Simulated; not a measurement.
# The cost of calculations on Pb4O4

Pb4O4 has 8 atoms, and is taken here as neutral and with spin multiplicity 1. A run at the CCSD(T)/def2-SVP level (160 basis functions) finished in 2.3 min, on 4 threads of an Arm Neoverse V2, building on an earlier run. Every run below took under five minutes.

Neighbour distances: Pb–Pb 3.41 Å, Pb–O 2.24 Å. Single points, computed with an electronic-structure code. Settings: no search from other starts; core potential; started from an earlier run. Each one ran with 4 threads of an Arm Neoverse V2.

| Method | Basis | Energy (hartree) | Correlation energy (hartree) | HOMO–LUMO gap (eV) | Wall time | Notes |
| --- | --- | --- | --- | --- | --- | --- |
| PBE-D4 | def2-TZVP (324 functions) | −1072.66112 | – | 3.28 | 6.0 s |  |
| r²SCAN-D4 | def2-TZVP (324 functions) | −1073.04723 | – | 3.81 | 13 s |  |
| HSE06-D4 | def2-TZVP (324 functions) | −1072.47138 | – | 4.46 | 20 s | also forces |
| PBE0-D4 | def2-TZVP (324 functions) | −1072.48807 | – | 5.20 | 15 s |  |
| r²SCANh-D4 | def2-TZVP (324 functions) | −1072.91859 | – | 4.52 | 20 s |  |
| PBE-QIDH | def2-TZVP (324 functions) | −1071.54867 | – | – | 25 s | 20 frozen orbitals |
| MP2 | def2-TZVP (324 functions) | −1069.72874 | −2.61334 | – | 21 s | 20 frozen orbitals |
| RPA@PBE | def2-TZVP (324 functions) | −1070.37397 | −3.42744 | – | 27 s | 20 frozen orbitals |
| CCSD(T) | def2-SVP (160 functions) | −1067.92377 | −1.20904 | – | 2.3 min | 20 frozen orbitals |

No ratio to PBE-D4/def2-TZVP is drawn for the higher levels, because of different settings or a start from an earlier run.

The CCSD(T)/def2-SVP run was launched with `dft run in.yaml --threads 4 --pin off --events-out ev --progress --plain --max-ram 4787MiB`.

Times are wall-clock times, each measured once on a host shared with other jobs, which makes it rough. The times of the program are those of a development build of December 2026. The results hold for the settings shown, and need not be converged.
